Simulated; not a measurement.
The cost of calculations on CH4Al2Si

CH4Al2Si has 8 atoms, and is taken here as neutral and with spin multiplicity 1. A run at the CCSD(T)/def2-SVP level (88 basis functions) took 2.7 s, on 1 thread of an Intel Xeon 6975P-C (Granite Rapids). Every run below took under ten seconds.

Neighbour distances include: Al–Si 2.43 Å, Al–C 1.90 Å, Si–H 1.68 Å, Al–H 1.59 Å. Single points, computed with an electronic-structure code. Each run used 1 thread of an Intel Xeon 6975P-C (Granite Rapids).

Method   Basis                       Energy (hartree)  Correlation energy (hartree)  Wall time  Notes
MP2      def2-TZVPP (213 functions)  −813.33667        −0.44727                      6.0 s      16 frozen orbitals
CCSD(T)  def2-SVP (88 functions)     −813.00184        −0.42609                      2.7 s      16 frozen orbitals

No ratio is drawn from the two times, since the runs differ in settings.

The CCSD(T)/def2-SVP run was launched with:
    dft run input.yaml --threads 1 --pin off --max-ram 2610MiB --events-out events.jsonl --progress --plain --runs-dir runs

Each time is the wall time of a single run on a host shared with other jobs, which makes it rough. The times of the program are those of a development build of December 2026. Unless noted, its times include a search for a lower state from other starts. Results belong to these settings; their convergence is not shown here.
